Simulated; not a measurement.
# Timings for CH2GaMgSi: PBE0, CCSD(T) and more

CH2GaMgSi (SMILES [Mg]1[CH]2[Ga][SiH]12) has 6 atoms, and is taken here as neutral and with spin multiplicity 2. A run at the CCSD(T)/def2-SVP level (92 basis functions) finished in 24 s, on 2 threads of an Arm Neoverse V1. Every run below took under a minute.

Neighbour distances include: Ga–Si 2.74 Å, Ga–C 2.16 Å, Mg–Si 2.76 Å, Si–C 1.78 Å. Single points, computed with an electronic-structure code. Settings: unrestricted. Each run used 2 threads of an Arm Neoverse V1.
- PBE0 (def2-TZVPD, 187 functions; also forces): 14 s; energy −2453.15255 hartree, dipole 2.15 D
- MP2 (def2-TZVPP, 181 functions; 16 frozen orbitals): 22 s; energy −2451.44171 hartree, correlation energy −0.68339 hartree
- CCSD(T) (def2-SVP, 92 functions; 16 frozen orbitals): 24 s; energy −2450.79105 hartree, correlation energy −0.49983 hartree

No ratio to PBE0/def2-TZVPD is drawn for MP2/def2-TZVPP or CCSD(T)/def2-SVP, since the runs differ in settings.

The CCSD(T)/def2-SVP run was launched with `dft run input.yaml --threads 2 --pin off --max-ram 4350MiB --events-out events.jsonl --progress --plain --runs-dir runs`.

Times are wall-clock times, each measured once on a host shared with other jobs, which makes it rough. The program was a development build of December 2026, and later builds may differ in speed. Unless noted, its times include a search for a lower state from other starts. Results belong to these settings; their convergence is not shown here.
